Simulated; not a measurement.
# How long does CCSD(T) take for CH6AlGaGe?

CH6AlGaGe has 10 atoms, and is taken here as neutral and with spin multiplicity 1. A run at the CCSD(T)/def2-SVP level (126 basis functions) finished in 18 s, on 2 threads of an Arm Neoverse V2. Every run below took under a minute.

Neighbour distances include: Ga–Ge 2.63 Å, Al–Ge 2.48 Å, Al–C 1.97 Å, Ge–H 1.57 Å. Single points, run with an electronic-structure code. Each one ran with 2 threads of an Arm Neoverse V2.

| Method | Basis | Energy (hartree) | Correlation energy (hartree) | HOMO–LUMO gap (eV) | Dipole (D) | Wall time | Notes |
| --- | --- | --- | --- | --- | --- | --- | --- |
| PBE0 | def2-TZVPD (242 functions) | −4285.33732 | – | 3.43 | 1.79 | 13 s | also forces |
| MP2 | def2-TZVPP (253 functions) | −4282.62976 | −0.71640 | – | – | 12 s | 24 frozen orbitals |
| CCSD(T) | def2-SVP (126 functions) | −4281.96170 | −0.68978 | – | – | 18 s | 24 frozen orbitals |

No ratio to PBE0/def2-TZVPD is drawn for MP2/def2-TZVPP or CCSD(T)/def2-SVP, since the runs differ in settings.

The CCSD(T)/def2-SVP run was launched with `dft run input.yaml --threads 2 --pin off --max-ram 4350MiB --events-out events.jsonl --progress --plain --runs-dir runs`.

Each time is the wall time of a single run on a host shared with other jobs, which makes it rough. The program was a development build of December 2026, and later builds may differ in speed. Unless noted, its times include a search for a lower state from other starts. The results hold for the settings shown, and need not be converged.
